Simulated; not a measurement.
# What PBE and PBE0 cost for Cu3Te6

Cu3Te6 has 9 atoms, and is taken here with a charge of −1 and with spin multiplicity 3, which need not be its ground state. A run at the PBE0-D4/def2-SVP level (249 basis functions) finished in 75 s, on 4 threads of an Arm Neoverse V2. Every run below took under five minutes.

Neighbour distances: Te–Te 2.76 to 2.84 Å, Cu–Te 2.51 to 2.71 Å, Cu–Cu 2.49 to 2.55 Å. Single points, computed with an electronic-structure code. Settings: def2-SVP (249 functions); unrestricted; no search from other starts; core potential. Each run used 4 threads of an Arm Neoverse V2.
- PBE-D4 (started from an earlier run): 31 s; energy −6528.69530 hartree
- B97M-V (started from an earlier run): 2.9 min; energy −6528.33146 hartree
- PBE0-D4: 75 s; energy −6528.78288 hartree

No ratio to PBE-D4 is drawn for B97M-V or PBE0-D4, because of different settings or a start from an earlier run. The highest filled level lies above zero in at least one run, where the extra charge is then held only by the finite basis.

The PBE0-D4 run was launched with `dft run in.yaml --threads 4 --pin off --events-out ev --progress --plain --max-ram 6963MiB`.

Times are wall-clock times, each measured once on a shared host, where other jobs can slow it. The program was a development build of December 2026, and later builds may differ in speed. The results hold for the settings shown, and need not be converged.
